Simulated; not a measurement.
# CH7GaO at 2 levels of theory: results, times and hardware

CH7GaO has 10 atoms, and is taken here as neutral and with spin multiplicity 1. A geometry optimisation at the PBE0-D4/def2-SVP level (95 basis functions) needed 32 s, on 2 threads of an Intel Xeon Platinum 8259CL (Cascade Lake). Every run below took under a minute.

Neighbour distances at the start: Ga–C 1.97 Å, Ga–H 1.57 to 1.58 Å, O–H 0.96 to 0.99 Å, C–H 1.10 Å. No bond of normal length joins CH5Ga and H2O, which come within 1.87 Å. Geometry optimisation, computed with an electronic-structure code. Settings: def2-SVP (95 functions). PBE0-D4 took 32 s on 2 threads of an Intel Xeon Platinum 8259CL (Cascade Lake). Result: energy −2041.67008 hartree, dipole 3.95 D.

Neighbour distances at the start: Ga–C 1.96 Å, Ga–H 1.56 to 1.58 Å, O–H 0.97 to 0.99 Å, C–H 1.10 Å. No bond of normal length joins CH5Ga and H2O, which come within 1.87 Å. Geometry optimisation, computed with an electronic-structure code. Settings: def2-SVP (95 functions). r²SCAN-D4 took 15 s on 4 threads of an Arm Neoverse V2. Result: energy −2041.98016 hartree, dipole 3.90 D.

The PBE0-D4 run was launched with `dft run input.yaml --threads 2 --pin off --max-ram 3072MiB --backend cpu --events-out ev --progress --plain --runs-dir out`.

Each time is the wall time of a single run on a host shared with other jobs, which makes it rough. The times of the program are those of a development build of December 2026. Unless noted, its times include a search for a lower state from other starts. The results hold for the settings shown, and need not be converged.
